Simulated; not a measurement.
How long does CCSD(T) take for C2H9ClSSi2?

C2H9ClSSi2 (SMILES C[SiH](C)S[SiH2]Cl) has 15 atoms, and is taken here as neutral and with spin multiplicity 1. A run at the CCSD(T)/def2-TZVPP level (356 basis functions) took 21 s, on one NVIDIA H100 GPU and 2 threads of an AMD EPYC 7R13 (Zen 3).

Neighbour distances include: Si–Cl 2.06 Å, Si–S 2.11 to 2.17 Å, Si–C 1.86 Å, Si–H 1.48 to 1.49 Å. Single points, computed with an electronic-structure code. Hardware for each run: one NVIDIA H100 GPU and 2 threads of an AMD EPYC 7R13 (Zen 3).

Method     Basis                       Energy (hartree)  Correlation energy (hartree)  HOMO–LUMO gap (eV)  Dipole (D)  Wall time  Notes
PBE-D4     def2-TZVPP (356 functions)  −1518.45148       –                             5.49                1.49        11 s       also forces
r²SCAN-D4  def2-TZVPP (356 functions)  −1519.06554       –                             6.12                1.54        10 s       also forces
PBE0-D4    def2-TZVPP (356 functions)  −1518.59929       –                             7.57                –           12 s
ωB97M-V    def2-TZVPP (356 functions)  −1519.07968       –                             11.55               1.48        16 s       also forces
ωB97X-V    def2-TZVPP (356 functions)  −1518.98141       –                             11.98               –           13 s
B2PLYP     def2-TZVPP (356 functions)  −1518.63828       –                             –                   –           11 s       22 frozen orbitals
MP2        def2-QZVPP (664 functions)  −1517.18291       −1.04872                      –                   –           17 s       22 frozen orbitals
CCSD(T)    def2-TZVPP (356 functions)  −1517.18588       −1.09735                      –                   –           21 s       22 frozen orbitals

No ratio to PBE-D4/def2-TZVPP is drawn for the higher levels, because of different settings or a GPU on a shared host.

The CCSD(T)/def2-TZVPP run was launched with:
    dft run in.yaml --threads 2 --pin off --events-out ev --progress --plain --max-ram 32768MiB --backend cuda --devices 0, --max-vram 18GiB

Times are wall-clock times, each measured once on a host shared with other jobs, which makes it rough. Other jobs may have used the GPU too. The program was a development build of December 2026, and later builds may differ in speed. Unless noted, its times include a search for a lower state from other starts. The results hold for the settings shown, and need not be converged.
